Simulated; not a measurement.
# C3H6CuNS2 at 3 levels of theory: results, times and hardware

C3H6CuNS2 has 13 atoms, and is taken here with a charge of +1 and with spin multiplicity 2. A run at the CCSD(T)/def2-SVP level (153 basis functions) finished in 98 s, on 4 threads of an Intel Xeon Platinum 8488C (Sapphire Rapids), building on an earlier run. Every run below took under five minutes.

Neighbour distances include: Cu–S 2.21 Å, Cu–N 1.81 Å, C–S 1.61 to 1.83 Å, C–N 1.19 Å. Single points, run with an electronic-structure code. Settings: unrestricted; no search from other starts. Each run used 4 threads of an Intel Xeon Platinum 8488C (Sapphire Rapids).

| Method | Basis | Energy (hartree) | Correlation energy (hartree) | Wall time | Notes |
| --- | --- | --- | --- | --- | --- |
| PBE-D4 | def2-TZVP (279 functions) | −2608.68252 | – | 10 s | started from an earlier run |
| PBE0-D4 | def2-TZVP (279 functions) | −2608.73951 | – | 91 s |  |
| CCSD(T) | def2-SVP (153 functions) | −2605.93151 | −1.19469 | 98 s | 23 frozen orbitals; started from an earlier run |

No ratio to PBE-D4/def2-TZVP is drawn for PBE0-D4/def2-TZVP or CCSD(T)/def2-SVP, since the runs differ in settings. ⟨S²⟩ of the unrestricted determinant reaches 0.94, against 0.75 for a pure spin state.

The CCSD(T)/def2-SVP run was launched with `dft run in.yaml --threads 4 --pin off --events-out ev --progress --plain --max-ram 4787MiB`.

Each time is the wall time of a single run on a shared host, where other jobs can slow it. The times of the program are those of a development build of December 2026. Results belong to these settings; their convergence is not shown here.
